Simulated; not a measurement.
# What BLYP and PBE0 cost for CH4Al2Si

CH4Al2Si (SMILES C#[Si][AlH][AlH2]) has 8 atoms, and is taken here as neutral and with spin multiplicity 1. A geometry optimisation at the PBE0-D4/def2-TZVP level (166 basis functions) took 2.7 min, on 2 threads of an AMD EPYC 7R13 (Zen 3). Every run below took under five minutes.

Neighbour distances at the start include: Al–Si 2.42 Å, Al–Al 2.51 Å, Si–C 1.70 Å, Al–H 1.58 to 1.64 Å. Geometry optimisations, computed with an electronic-structure code.

| Method | Basis | Energy (hartree) | Dipole (D) | Wall time | Hardware | Notes |
| --- | --- | --- | --- | --- | --- | --- |
| BLYP | STO-3G (36 functions) | −804.97982 | 0.96 | 1.8 min | 1 thread, Arm Neoverse V1 | unrestricted |
| PBE0-D4 | def2-TZVP (166 functions) | −814.42341 | 2.05 | 2.7 min | 2 threads, AMD EPYC 7R13 (Zen 3) |  |

No cost ratio is given, since the runs differ in hardware and settings.

The PBE0-D4/def2-TZVP run was launched with `dft run in.yaml --threads 2 --pin off --events-out ev --progress --plain --max-ram 4352MiB`.

Times are wall-clock times, each measured once on a shared host, where other jobs can slow it. The times of the program are those of a development build of December 2026. Unless noted, its times include a search for a lower state from other starts. Results belong to these settings; their convergence is not shown here.
